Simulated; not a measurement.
# How long does r²SCAN take for BaZnF4?

The system is a crystal of composition BaZnF4. A relaxation of cell and atoms at the r²SCAN+rVV10 level (6 atoms, 8×8×8 k mesh) finished in 2.9 min, on 2 threads of an AMD EPYC 7R13 (Zen 3). Every run below took under ten minutes.

Starting cell: 6 atoms, space group I-4, edges of 5.173 Å, angles of 97.7°, 97.7° and 137.1°, 14.63 Å³ per atom. Relaxation of cell and atoms, run with an electronic-structure code. Further output: fields on a grid. Settings: plane waves to 500 eV with PAW; an 8×8×8 k mesh; no spin polarisation. r²SCAN+rVV10 took 2.9 min on 2 threads of an AMD EPYC 7R13 (Zen 3). Result: relaxed volume 14.27 Å³/atom, gap 5.88 eV.

Starting cell: 12 atoms, edges of 5.156, 5.179 and 10.349 Å, angles of 98.7°, 96.8° and 136.6°, 14.72 Å³ per atom. Relaxation of cell and atoms, run with an electronic-structure code. Settings: plane waves to 420 eV with PAW; a 6×6×6 k mesh; no spin polarisation. PBEsol took 8.1 min on one NVIDIA H100 GPU and 2 threads of an AMD EPYC 7R13 (Zen 3). Result: relaxed volume 14.63 Å³/atom, gap 5.01 eV.

The r²SCAN+rVV10 run was launched with `dft run input.yaml --threads 2 --pin off --max-ram 18432MiB --backend cpu --events-out ev --progress --plain --runs-dir out`.

Each time is the wall time of a single run on a host shared with other jobs, which makes it rough. Other jobs may have used the GPU too. The program was a development build of December 2026, and later builds may differ in speed. Gaps are read on the k mesh, which can miss the band edges. The results hold for the settings shown, and need not be converged.
